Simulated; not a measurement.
# CH2NaOSi: results and run times by method

CH2NaOSi has 6 atoms, and is taken here with a charge of −1 and with spin multiplicity 1. A run at the r²SCAN-D4/def2-SVPD level (101 basis functions) took 1.6 s, on 2 threads of an Arm Neoverse V2. Every run below took under ten seconds.

Neighbour distances include: Na–Si 2.70 Å, Si–O 1.64 Å, Si–C 1.83 Å, Na–O 2.13 Å. Single points, computed with an electronic-structure code. Hardware for each run: 2 threads of an Arm Neoverse V2.

| Method | Basis | Energy (hartree) | Wall time | Notes |
| --- | --- | --- | --- | --- |
| r²SCAN-D4 | def2-SVPD (101 functions) | −565.87548 | 1.6 s | no search from other starts |
| HF | STO-3G (30 functions) | −557.49417 | 0.08 s |  |

No ratio is drawn from the two times, since the runs differ in settings.

The r²SCAN-D4/def2-SVPD run was launched with `dft run input.yaml --threads 2 --pin off --max-ram 4350MiB --events-out events.jsonl --progress --plain --runs-dir runs`.

Each time is the wall time of a single run on a host shared with other jobs, which makes it rough. The program was a development build of December 2026, and later builds may differ in speed. Unless noted, its times include a search for a lower state from other starts. The results hold for the settings shown, and need not be converged.
